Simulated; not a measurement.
# LaHO2 at 11 levels of theory: results, times and hardware

LaHO2 has 4 atoms, and is taken here as neutral and with spin multiplicity 1. A run at the CCSD(T)/def2-TZVPD level (132 basis functions) finished in 19 s, on 2 threads of an Arm Neoverse V2, building on an earlier run. Every run below took under a minute.

Neighbour distances: La–O 2.15 Å, O–O 1.49 Å, La–H 2.16 Å. Single points, run with an electronic-structure code. Settings: no search from other starts; core potential; started from an earlier run. Each run used 2 threads of an Arm Neoverse V2.

| Method | Basis | Energy (hartree) | Correlation energy (hartree) | HOMO–LUMO gap (eV) | Dipole (D) | Wall time | Notes |
| --- | --- | --- | --- | --- | --- | --- | --- |
| BLYP-D4 | def2-TZVP (108 functions) | −182.61165 | – | 2.06 | – | 1.3 s |  |
| PBE-D4 | def2-TZVP (108 functions) | −182.51787 | – | 2.19 | – | 1.2 s |  |
| B97M-V | def2-TZVP (108 functions) | −182.60192 | – | 2.46 | – | 6.5 s |  |
| r²SCAN-D4 | def2-TZVP (108 functions) | −182.58334 | – | 2.80 | 7.99 | 3.3 s | also forces |
| CAM-B3LYP-D4 | def2-TZVP (108 functions) | −182.55051 | – | 5.96 | – | 1.8 s |  |
| HSE06-D4 | def2-TZVP (108 functions) | −182.46512 | – | 3.32 | – | 1.4 s |  |
| r²SCAN0-D4 | def2-TZVP (108 functions) | −182.51432 | – | 4.50 | – | 3.1 s |  |
| PBE-QIDH | def2-TZVP (108 functions) | −182.36609 | – | – | – | 2.5 s | 2 frozen orbitals |
| MP2 | def2-TZVP (108 functions) | −182.14393 | −0.71027 | – | – | 0.70 s | 2 frozen orbitals |
| RPA@PBE | def2-TZVP (108 functions) | −182.44943 | −1.07424 | – | – | 2.5 s | 2 frozen orbitals |
| CCSD(T) | def2-TZVPD (132 functions) | −182.18545 | −0.74946 | – | – | 19 s | 2 frozen orbitals |

No ratio to PBE-D4/def2-TZVP is drawn for the higher levels, because of different settings or a start from an earlier run.

The CCSD(T)/def2-TZVPD run was launched with `dft run in.yaml --threads 2 --pin off --events-out ev --progress --plain --max-ram 4352MiB`.

Each time is the wall time of a single run on a shared host, where other jobs can slow it. The program was a development build of December 2026, and later builds may differ in speed. Results belong to these settings; their convergence is not shown here.
